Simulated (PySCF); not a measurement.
# The cost of calculations on C12H7Br

C12H7Br (SMILES BrC1=Cc2cccc3cccc1c23) has 20 atoms, and is taken here as neutral and with spin multiplicity 1. An NMR calculation at the PBE0/pcSseg-1 level (280 basis functions) took 2.1 min in PySCF, on 1 thread of an Arm Neoverse V1. Every run below took under five minutes.

Neighbour distances: C–Br 1.87 Å, C–C 1.37 to 1.47 Å, C–H 1.09 Å. NMR calculations, computed with PySCF 2.14.0 (with in-house routines). Settings: pcSseg-1 (280 functions); density fitting. Hardware for each run: 1 thread of an Arm Neoverse V1.

| Method | Mean C shielding (ppm) | Mean H shielding (ppm) | HOMO–LUMO gap (eV) | Wall time | Notes |
| --- | --- | --- | --- | --- | --- |
| CAM-B3LYP | 43.9 | 23.64 | 6.12 | 2.0 min |  |
| PBE0 | 49.6 | 23.56 | 3.98 | 2.1 min | also field gradients and a triplet excitation |

No cost ratio is given, since the runs differ in settings.

Each time is the wall time of a single run on a host shared with other jobs, which makes it rough. The results hold for the settings shown, and need not be converged.
